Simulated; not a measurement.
# The cost of calculations on CH4LiSi

CH4LiSi has 7 atoms, and is taken here as neutral and with spin multiplicity 2. A run at the CCSD(T)/def2-TZVPP level (148 basis functions) needed 52 s, on 2 threads of an Arm Neoverse V1. Every run below took under a minute.

Neighbour distances include: Si–C 1.77 Å, Li–Si 2.44 Å, Li–C 2.06 Å, C–H 1.09 to 1.11 Å. Single points, computed with an electronic-structure code. Settings: def2-TZVPP (148 functions); unrestricted. Each run used 2 threads of an Arm Neoverse V1.

| Method | Energy (hartree) | Correlation energy (hartree) | Wall time | Notes |
| --- | --- | --- | --- | --- |
| PBE-D4 | −337.22194 | – | 3.1 s |  |
| r²SCAN-D4 | −337.39138 | – | 8.0 s |  |
| B3LYP-D4 | −337.49048 | – | 3.6 s |  |
| PBE0-D4 | −337.25596 | – | 3.8 s |  |
| ωB97M-V | −337.38498 | – | 14 s |  |
| CCSD(T) | −336.89289 | −0.39267 | 52 s | 6 frozen orbitals |

No ratio to PBE-D4 is drawn for the higher levels, because of different settings or searches for a lower state.

The CCSD(T) run was launched with `dft run in.yaml --threads 2 --pin off --events-out ev --progress --plain --max-ram 4352MiB`.

Each time is the wall time of a single run on a shared host, where other jobs can slow it. The program was a development build of December 2026, and later builds may differ in speed. Unless noted, its times include a search for a lower state from other starts. Results belong to these settings; their convergence is not shown here.
